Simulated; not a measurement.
# The cost of calculations on CH3AlZn

CH3AlZn (SMILES [CH2]1[AlH][Zn]1) has 6 atoms, and is taken here as neutral and with spin multiplicity 1. A run at the CCSD(T)/def2-TZVPP level (179 basis functions) needed 42 s, on 2 threads of an Arm Neoverse V1.

Neighbour distances include: Zn–Al 2.46 Å, Zn–C 2.25 Å, Al–C 1.89 Å, Al–H 1.59 Å. Single points, computed with an electronic-structure code. Hardware for each run: 2 threads of an Arm Neoverse V1.

| Method | Basis | Energy (hartree) | Correlation energy (hartree) | HOMO–LUMO gap (eV) | Dipole (D) | Wall time | Notes |
| --- | --- | --- | --- | --- | --- | --- | --- |
| LDA | def2-TZVPP (179 functions) | −2057.34843 | – | 1.47 | – | 1.6 s |  |
| BLYP-D4 | def2-TZVPP (179 functions) | −2061.75515 | – | 1.48 | – | 2.8 s |  |
| B97M-V | def2-TZVPP (179 functions) | −2061.26021 | – | 1.63 | – | 12 s |  |
| r²SCAN-D4 | def2-TZVPP (179 functions) | −2061.60196 | – | 1.73 | 0.60 | 6.0 s | also forces |
| HSE06-D4 | def2-TZVPP (179 functions) | −2061.24607 | – | 2.21 | – | 3.7 s |  |
| PBE0-D4 | def2-TZVPP (179 functions) | −2061.25598 | – | 2.95 | – | 3.2 s |  |
| r²SCAN0-D4 | def2-TZVPP (179 functions) | −2061.54995 | – | 3.09 | – | 6.5 s |  |
| B2PLYP | def2-TZVPP (179 functions) | −2061.23260 | – | – | – | 6.0 s | 15 frozen orbitals |
| MP2 | def2-QZVPP (317 functions) | −2060.11166 | −0.81467 | – | – | 19 s | 15 frozen orbitals |
| RPA@PBE | def2-TZVPP (179 functions) | −2060.28116 | −1.09492 | – | – | 4.9 s | 15 frozen orbitals |
| CCSD(T) | def2-TZVPP (179 functions) | −2060.01694 | −0.76947 | – | – | 42 s | 15 frozen orbitals |

On like hardware and at like settings, B2PLYP/def2-TZVPP took about 3.8 times as long as LDA/def2-TZVPP, RPA@PBE/def2-TZVPP about 3.0 times and CCSD(T)/def2-TZVPP about 26 times. No ratio to LDA/def2-TZVPP is drawn for r²SCAN-D4/def2-TZVPP or MP2/def2-QZVPP, since the runs differ in settings.

The CCSD(T)/def2-TZVPP run was launched with `dft run in.yaml --threads 2 --pin off --events-out ev --progress --plain --max-ram 4352MiB`.

Times are wall-clock times, each measured once on a host shared with other jobs, which makes it rough. The times of the program are those of a development build of December 2026. Unless noted, its times include a search for a lower state from other starts. The results hold for the settings shown, and need not be converged.
